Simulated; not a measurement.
How long does revPBE0 take for CH4BFOSi?

CH4BFOSi (SMILES O=CB[SiH2]F) has 9 atoms, and is taken here as neutral and with spin multiplicity 3, which need not be its ground state. A run at the revPBE0/def2-SVP level (94 basis functions) took 10 s, on 2 threads of an Arm Neoverse V1. Every run below took under a minute.

Neighbour distances include: Si–F 1.61 Å, B–Si 2.00 Å, C–O 1.23 Å, B–C 1.52 Å. Single point, computed with an electronic-structure code. Settings: STO-3G (33 functions); unrestricted; density fitting. CCSDT(Q) (9 frozen orbitals) took 29 s on 1 thread of an Arm Neoverse V1. Result: energy −521.65537 hartree, correlation energy −0.19963 hartree.

Another geometry was used too. Neighbour distances include: Si–F 1.53 Å, B–Si 2.12 Å, C–O 1.37 Å, B–C 1.36 Å. No bond of normal length joins CH3BFOSi and H, which come within 1.47 Å. The geometry need not be a minimum. Single point with forces, run with an electronic-structure code. Settings: def2-SVP (94 functions); unrestricted. revPBE0 took 10 s on 2 threads of an Arm Neoverse V1. Result: energy −529.26383 hartree, dipole 4.04 D.

The revPBE0/def2-SVP run was launched with:
    dft run in.yaml --threads 2 --pin off --events-out ev --progress --plain --max-ram 4352MiB

Times are wall-clock times, each measured once on a shared host, where other jobs can slow it. The program was a development build of December 2026, and later builds may differ in speed. Unless noted, its times include a search for a lower state from other starts. The results hold for the settings shown, and need not be converged.
